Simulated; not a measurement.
# Timings for Ti2Te3: PBE, PBE0 and more

Ti2Te3 has 5 atoms, and is taken here with a charge of −1 and with spin multiplicity 2. A run at the PBE0-D4/def2-TZVPD level (273 basis functions) took 96 s, on 4 threads of an Arm Neoverse V2.

Neighbour distances: Ti–Te 2.65 Å, Ti–Ti 2.39 Å. Single points, computed with an electronic-structure code. Settings: def2-TZVPD (273 functions); unrestricted; no search from other starts; core potential. Hardware for each run: 4 threads of an Arm Neoverse V2.

| Method | Energy (hartree) | Wall time | Notes |
| --- | --- | --- | --- |
| PBE-D4 | −2502.85147 | 44 s | started from an earlier run |
| r²SCAN-D4 | −2503.54188 | 2.0 min | started from an earlier run |
| PBE0-D4 | −2502.90388 | 96 s |  |

No ratio to PBE-D4 is drawn for r²SCAN-D4 or PBE0-D4, because of different settings or a start from an earlier run. The highest filled level lies above zero in at least one run, where the extra charge is then held only by the finite basis. ⟨S²⟩ of the unrestricted determinant reaches 1.27, against 0.75 for a pure spin state.

The PBE0-D4 run was launched with `dft run in.yaml --threads 4 --pin off --events-out ev --progress --plain --max-ram 4787MiB`.

Each time is the wall time of a single run on a shared host, where other jobs can slow it. The program was a development build of December 2026, and later builds may differ in speed. Results belong to these settings; their convergence is not shown here.
